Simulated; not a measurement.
# The cost of calculations on C6H7NO

C6H7NO (SMILES COc1ccccn1) has 15 atoms, and is taken here as neutral and with spin multiplicity 3, which need not be its ground state. A run at the PBE0/def2-SVPD level (219 basis functions) needed 93 s, on 2 threads of an Intel Xeon at 2.5 GHz (Skylake/Cascade Lake).

Neighbour distances: C–O 1.35 to 1.42 Å, C–N 1.33 to 1.34 Å, C–C 1.39 to 1.41 Å, C–H 1.09 to 1.10 Å. Single point, computed with an electronic-structure code. Settings: def2-SVPD (219 functions); unrestricted. PBE0 took 93 s on 2 threads of an Intel Xeon at 2.5 GHz (Skylake/Cascade Lake). Result: energy −362.01600 hartree.

Another geometry was used too. Neighbour distances: C–O 1.34 to 1.41 Å, C–N 1.32 to 1.33 Å, C–C 1.38 to 1.40 Å, C–H 1.08 to 1.09 Å. Single point, computed with an electronic-structure code. Settings: def2-SVP (147 functions); unrestricted; no search from other starts. r²SCAN-D4 took 16 s on 2 threads of an Intel Xeon at 2.5 GHz (Skylake/Cascade Lake). Result: energy −362.20669 hartree.

The PBE0/def2-SVPD run was launched with `dft run input.yaml --threads 2 --pin off --max-ram 5220MiB --events-out events.jsonl --progress --plain --runs-dir runs`.

Each time is the wall time of a single run on a host shared with other jobs, which makes it rough. The times of the program are those of a development build of December 2026. Unless noted, its times include a search for a lower state from other starts. The results hold for the settings shown, and need not be converged.
